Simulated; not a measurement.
# How long does HSE06 take for Si128C127Sb?

The system is a supercell of composition Si128C127Sb. A run at the HSE06 level (256 atoms, 1×1×1 shifted k mesh) needed 9.3 min, on one NVIDIA GB300 GPU and 8 threads of an Arm Neoverse V2. Every run below took under ten minutes.

Cell: 256 atoms, edges of 12.312, 10.663 and 20.152 Å, angles of 90°, 10.33 Å³ per atom. Single point with forces, populations and analysis of states, run with an electronic-structure code. Settings: plane waves to 420 eV with PAW; a 1×1×1 shifted k mesh; spin-polarised; symmetry off. HSE06 took 9.3 min on one NVIDIA GB300 GPU and 8 threads of an Arm Neoverse V2. Result: largest force 0.257 eV/Å.

At one k point in this cell, the results of HSE06 may be off.

Starting cell: 256 atoms, edges of 12.312, 10.663 and 20.152 Å, angles of 90°, 10.33 Å³ per atom. Its atoms' positions may differ from those above. Relaxation of the atoms, run with an electronic-structure code. Further output: populations. Settings: plane waves to 420 eV with PAW; a 1×1×1 shifted k mesh; spin-polarised; symmetry off. PBEsol took 53 s on one NVIDIA GB300 GPU and 8 threads of an Arm Neoverse V2. Result: gap 0.10 eV, net moment 0.99 μB.

The HSE06 run was launched with `dft run in.yaml --threads 8 --pin off --max-ram 118750MiB --runs-dir r --events-out ev --progress --plain --backend cuda --devices 0,`.

Each time is the wall time of a single run on a shared host, where other jobs can slow it. Other jobs may have used the GPU too. The times of the program are those of a development build of December 2026. With spin, its times can include a search for a lower state. Gaps lie between the cell's highest filled and lowest empty level on the k mesh. The results hold for the settings shown, and need not be converged.
